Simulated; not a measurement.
# How long does CCSD(T) take for GaGeSiH4F?

GaGeSiH4F has 8 atoms, and is taken here as neutral and with spin multiplicity 1. A run at the CCSD(T)/def2-TZVPP level (225 basis functions) finished in 98 s, on 4 threads of an Intel Xeon Platinum 8259CL (Cascade Lake). Every run below took under five minutes.

Neighbour distances include: Ga–Ge 2.85 Å, Ge–Si 2.45 Å, Si–F 1.61 Å, Ge–H 1.65 to 1.66 Å. Single points, run with an electronic-structure code. Each one ran with 4 threads of an Intel Xeon Platinum 8259CL (Cascade Lake).

| Method | Basis | Energy (hartree) | Correlation energy (hartree) | HOMO–LUMO gap (eV) | Dipole (D) | Wall time | Notes |
| --- | --- | --- | --- | --- | --- | --- | --- |
| LDA | def2-TZVPP (225 functions) | −4385.70177 | – | 2.81 | – | 1.4 s |  |
| revPBE-D4 | def2-TZVPP (225 functions) | −4393.33130 | – | 2.93 | – | 2.0 s |  |
| B97M-V | def2-TZVPP (225 functions) | −4392.83283 | – | 3.21 | – | 8.0 s |  |
| r²SCAN-D4 | def2-TZVPP (225 functions) | −4393.61299 | – | 3.21 | 2.26 | 4.5 s | also forces |
| HSE06-D4 | def2-TZVPP (225 functions) | −4392.96259 | – | 3.69 | – | 3.9 s |  |
| PBE0-D4 | def2-TZVPP (225 functions) | −4392.97362 | – | 4.43 | – | 3.3 s |  |
| r²SCANh-D4 | def2-TZVPP (225 functions) | −4393.58609 | – | 3.78 | – | 5.0 s |  |
| B2PLYP | def2-TZVPP (225 functions) | −4392.78928 | – | – | – | 6.0 s | 24 frozen orbitals |
| MP2 | def2-QZVPP (425 functions) | −4390.89481 | −1.39459 | – | – | 23 s | 24 frozen orbitals |
| RPA@PBE | def2-TZVPP (225 functions) | −4390.67235 | −1.35215 | – | – | 4.2 s | 24 frozen orbitals |
| CCSD(T) | def2-TZVPP (225 functions) | −4390.30835 | −0.90389 | – | – | 98 s | 24 frozen orbitals |

At the same numerical settings on the same kind of machine, B2PLYP/def2-TZVPP took about 4.3 times as long as LDA/def2-TZVPP, RPA@PBE/def2-TZVPP about 3.0 times and CCSD(T)/def2-TZVPP about 70 times. No ratio to LDA/def2-TZVPP is drawn for r²SCAN-D4/def2-TZVPP or MP2/def2-QZVPP, since the runs differ in settings.

The CCSD(T)/def2-TZVPP run was launched with `dft run in.yaml --threads 4 --pin off --events-out ev --progress --plain --max-ram 10444MiB`.

Each time is the wall time of a single run on a host shared with other jobs, which makes it rough. The times of the program are those of a development build of December 2026. Unless noted, its times include a search for a lower state from other starts. Results belong to these settings; their convergence is not shown here.
